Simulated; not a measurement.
# CH4GaLi at 2 levels of theory: results, times and hardware

CH4GaLi (SMILES [Li][CH2][GaH2]) has 7 atoms, and is taken here as neutral and with spin multiplicity 1. A run at the CCSD(T)/def2-TZVPP level (154 basis functions) took 45 s, on 1 thread of an Arm Neoverse V1.

Neighbour distances: Ga–C 1.90 Å, Li–C 1.99 Å, Ga–H 1.59 Å, C–H 1.11 Å. Single points, computed with an electronic-structure code. Each run used 1 thread of an Arm Neoverse V1.

| Method | Basis | Energy (hartree) | Correlation energy (hartree) | HOMO–LUMO gap (eV) | Dipole (D) | Wall time | Notes |
| --- | --- | --- | --- | --- | --- | --- | --- |
| PBE0 | def2-TZVPD (144 functions) | −1972.53783 | – | 4.18 | 6.95 | 5.7 s | also forces |
| CCSD(T) | def2-TZVPP (154 functions) | −1971.37084 | −0.50565 | – | – | 45 s | 10 frozen orbitals |

No ratio is drawn from the two times, since the runs differ in settings.

The CCSD(T)/def2-TZVPP run was launched with `dft run input.yaml --threads 1 --pin off --max-ram 2610MiB --events-out events.jsonl --progress --plain --runs-dir runs`.

Each time is the wall time of a single run on a shared host, where other jobs can slow it. The program was a development build of December 2026, and later builds may differ in speed. Unless noted, its times include a search for a lower state from other starts. The results hold for the settings shown, and need not be converged.
